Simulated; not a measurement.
# What PBE0 and CCSD(T) cost for CFS

CFS (SMILES F[C-]=S) has 3 atoms, and is taken here with a charge of −1 and with spin multiplicity 3, which need not be its ground state. A run at the CCSD(T)/def2-TZVPPD level (128 basis functions) took 61 s, on 1 thread of an Intel Xeon at 2.5 GHz (Skylake/Cascade Lake). Every run below took under five minutes.

Neighbour distances: C–S 1.68 Å, C–F 1.38 Å. Single points, run with an electronic-structure code. Settings: unrestricted. Hardware for each run: 1 thread of an Intel Xeon at 2.5 GHz (Skylake/Cascade Lake).

| Method | Basis | Energy (hartree) | Correlation energy (hartree) | Wall time | Notes |
| --- | --- | --- | --- | --- | --- |
| PBE0 | def2-TZVPD (123 functions) | −535.85837 | – | 9.0 s | also forces |
| CCSD(T) | def2-TZVPPD (128 functions) | −535.42775 | −0.59171 | 61 s | 7 frozen orbitals |

No cost ratio is given, since the runs differ in settings. The highest filled level lies above zero in at least one run, where the extra charge is then held only by the finite basis.

The CCSD(T)/def2-TZVPPD run was launched with `dft run input.yaml --threads 1 --pin off --max-ram 2610MiB --events-out events.jsonl --progress --plain --runs-dir runs`.

Each time is the wall time of a single run on a shared host, where other jobs can slow it. The program was a development build of December 2026, and later builds may differ in speed. Unless noted, its times include a search for a lower state from other starts. Results belong to these settings; their convergence is not shown here.
